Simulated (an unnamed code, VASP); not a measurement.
# RhAlO3: PBEsol and r²SCAN

The system is a crystal of composition RhAlO3. A relaxation of cell and atoms at the r²SCAN+rVV10 level (10 atoms, 6×6×6 k mesh) needed 39 s in the unnamed code, on 4 threads of an Arm Neoverse V1.

Starting cell: 10 atoms, space group R-3, edges of 5.322 Å, angles of 55.6°, 9.57 Å³ per atom. Relaxation of cell and atoms, run with the unnamed code. Settings: plane waves to 500 eV with PAW; a 6×6×6 k mesh; no spin polarisation. r²SCAN+rVV10 took 39 s on 4 threads of an Arm Neoverse V1. Result: relaxed volume 9.55 Å³/atom, gap 1.92 eV.

The cell is the same as at the start above. Single point with forces, stress and fields on a grid, run with VASP 6.6.1. Settings: plane waves to 600 eV with PAW (Al, O, Rh_pv); a 6×6×6 k mesh; no spin polarisation; PBEsol. Result: gap 1.39 eV, pressure −0.2 GPa, largest force 0.034 eV/Å.

The r²SCAN+rVV10 run was launched with `dft run input.yaml --threads 4 --pin off --max-ram 4608MiB --backend cpu --events-out ev --progress --plain --runs-dir out`.

Each time is the wall time of a single run on a host shared with other jobs, which makes it rough. The times of the unnamed code are those of a development build of December 2026. Gaps are read on the k mesh, which can miss the band edges. The results hold for the settings shown, and need not be converged.
